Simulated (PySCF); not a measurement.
# The cost of calculations on C3H7NO2

C3H7NO2 (SMILES CC(C)[N+](=O)[O-]) has 13 atoms, and is taken here as neutral and with spin multiplicity 1. An NMR calculation at the B3LYP/pcSseg-1 level (137 basis functions) took 7.9 s in PySCF, on 1 thread of an Arm Neoverse V2. Every run below took under a minute.

Neighbour distances: N–O 1.21 Å, C–N 1.51 Å, C–C 1.51 to 1.52 Å, C–H 1.10 Å. NMR calculations, computed with PySCF 2.14.0 (with in-house routines). Settings: pcSseg-1 (137 functions); density fitting. Each run used 1 thread of an Arm Neoverse V2.
- BLYP: 14 s; mean C shielding 131.4 ppm, mean H shielding 29.51 ppm, HOMO–LUMO gap 4.00 eV
- PBE: 14 s; mean C shielding 137.2 ppm, mean H shielding 29.36 ppm, HOMO–LUMO gap 4.00 eV
- B3LYP: 7.9 s; mean C shielding 136.3 ppm, mean H shielding 29.53 ppm, HOMO–LUMO gap 6.35 eV
- PBE0: 7.8 s; mean C shielding 142.7 ppm, mean H shielding 29.43 ppm, HOMO–LUMO gap 6.93 eV
- mPW1PW91: 8.0 s; mean C shielding 141.7 ppm, mean H shielding 29.48 ppm, HOMO–LUMO gap 6.94 eV

On like hardware and at like settings, PBE0 took about 0.57 times as long as PBE. A ratio under one can come from fewer iterations or a quieter host.

Times are wall-clock times, each measured once on a shared host, where other jobs can slow it. Results belong to these settings; their convergence is not shown here.
